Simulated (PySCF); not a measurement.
# The cost of calculations on C3H12GeNOP

C3H12GeNOP (SMILES C[O][GeH]([PH2])[N](C)C) has 19 atoms, and is taken here as neutral and with spin multiplicity 1. A TDDFT calculation at the B3LYP/def2-SVPD level (261 basis functions) finished in 75 s in PySCF, on 1 thread of an Arm Neoverse V2.

Neighbour distances include: Ge–P 2.32 Å, Ge–O 1.79 Å, Ge–N 1.82 Å, C–O 1.40 Å. TDDFT calculation with polarisability, run with PySCF 2.14.0 (with in-house routines). Settings: def2-SVPD (261 functions); density fitting; continuum solvent, acetone. B3LYP (6 singlets) took 75 s on 1 thread of an Arm Neoverse V2. Result: lowest singlet excitation 5.14 eV, HOMO–LUMO gap 6.01 eV.

The geometry is the same as above. NMR calculation, computed with PySCF 2.14.0 (with in-house routines). Settings: pcSseg-1 (210 functions); density fitting; continuum solvent, acetonitrile. PBE0 took 42 s on 1 thread of an Arm Neoverse V2. Result: mean C shielding 139.2 ppm, mean H shielding 28.24 ppm, HOMO–LUMO gap 6.70 eV.

Times are wall-clock times, each measured once on a shared host, where other jobs can slow it. The results hold for the settings shown, and need not be converged.
